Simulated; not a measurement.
# Al9P9H24: results and run times by method

Al9P9H24 has 42 atoms, and is taken here with a charge of +1 and with spin multiplicity 2. A run at the PBE0-D4/def2-TZVP level (810 basis functions) needed 32 s, on one NVIDIA H100 GPU and 2 threads of an AMD EPYC 7R13 (Zen 3).

Neighbour distances: Al–P 2.39 to 2.48 Å, P–H 1.43 Å, Al–H 1.60 Å. Single points, computed with an electronic-structure code. Settings: def2-TZVP (810 functions); unrestricted; no search from other starts; density fitting. Each run used one NVIDIA H100 GPU and 2 threads of an AMD EPYC 7R13 (Zen 3).
- PBE-D4 (started from an earlier run): 17 s; energy −5266.23072 hartree
- PBE0-D4: 32 s; energy −5266.71846 hartree

No cost ratio is given, since the runs differ in settings.

The PBE0-D4 run was launched with `dft run in.yaml --threads 2 --pin off --events-out ev --progress --plain --max-ram 32768MiB --backend cuda --devices 0, --max-vram 18GiB`.

Times are wall-clock times, each measured once on a host shared with other jobs, which makes it rough. Other jobs may have used the GPU too. The times of the program are those of a development build of December 2026. The results hold for the settings shown, and need not be converged.
